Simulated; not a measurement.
# What PBE and HSE06 cost for MgGeN2

The system is a crystal of composition MgGeN2. A run at the HSE06 level (4 atoms, 6×6×4 k mesh) needed 25 s, on 2 threads of an Arm Neoverse V1. Every run below took under a minute.

Cell: 4 atoms, space group P4/mmm, edges of 3.039, 3.039 and 4.104 Å, angles of 90°, 9.47 Å³ per atom. Single points with forces and stress, computed with an electronic-structure code. Settings: no spin polarisation.

| Method | Basis | k mesh | Gap (eV) | Pressure (GPa) | Wall time | Hardware | Notes |
| --- | --- | --- | --- | --- | --- | --- | --- |
| PBE | PAW, 420 eV | 8×8×6 | none | 7.0 | 3.0 s | 2 threads, Arm Neoverse V1 | also bands on a path and fields on a grid |
| r²SCAN | PAW, 500 eV | 6×6×4 | none | −0.7 | 1.2 s | 4 threads, Arm Neoverse V1 |  |
| HSE06 | PAW, 420 eV | 6×6×4 | none | −3.2 | 25 s | 2 threads, Arm Neoverse V1 | also fields on a grid |

No ratio to PBE is drawn for r²SCAN or HSE06, since the runs differ in hardware or settings.

Starting cell: 4 atoms, space group P4/mmm, edges of 3.075, 3.075 and 4.174 Å, angles of 90°, 9.87 Å³ per atom. Relaxation of cell and atoms, computed with an electronic-structure code. Settings: plane waves to 500 eV with PAW; an 8×8×6 k mesh; no spin polarisation. r²SCAN took 18 s on 2 threads of an Arm Neoverse V1. Result: relaxed volume 9.47 Å³/atom, no gap.

The HSE06 run was launched with `dft run input.yaml --threads 2 --pin off --max-ram 2211MiB --backend cpu --events-out ev --progress --plain --runs-dir out`.

Each time is the wall time of a single run on a host shared with other jobs, which makes it rough. The times of the program are those of a development build of December 2026. Results belong to these settings; their convergence is not shown here.
